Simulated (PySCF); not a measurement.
# Timings for Si2P2H7Br: PBE, B3LYP and more

Si2P2H7Br (SMILES P[SiH2]P[SiH2]Br) has 12 atoms, and is taken here as neutral and with spin multiplicity 1. An NMR calculation at the B3LYP/pcSseg-1 level (172 basis functions) needed 20 s in PySCF, on 1 thread of an Arm Neoverse V2.

Neighbour distances: Si–Br 2.24 Å, Si–P 2.25 to 2.27 Å, P–H 1.43 Å, Si–H 1.49 Å. NMR calculations, computed with PySCF 2.14.0 (with in-house routines). Settings: pcSseg-1 (172 functions); density fitting.

| Method | Mean H shielding (ppm) | HOMO–LUMO gap (eV) | Wall time | Hardware |
| --- | --- | --- | --- | --- |
| LDA | 26.75 | 4.72 | 19 s | 1 thread, Arm Neoverse V2 |
| PBE | 27.33 | 4.88 | 23 s | 1 thread, Arm Neoverse V2 |
| B3LYP | 27.75 | 6.43 | 20 s | 1 thread, Arm Neoverse V2 |
| PBE0 | 27.54 | 6.80 | 42 s | 1 thread, Arm Neoverse V1 |

On like hardware and at like settings, B3LYP took about 0.89 times as long as PBE. A ratio under one can come from fewer iterations or a quieter host. No ratio to PBE is drawn for PBE0, since the runs differ in hardware.

Times are wall-clock times, each measured once on a shared host, where other jobs can slow it. Results belong to these settings; their convergence is not shown here.
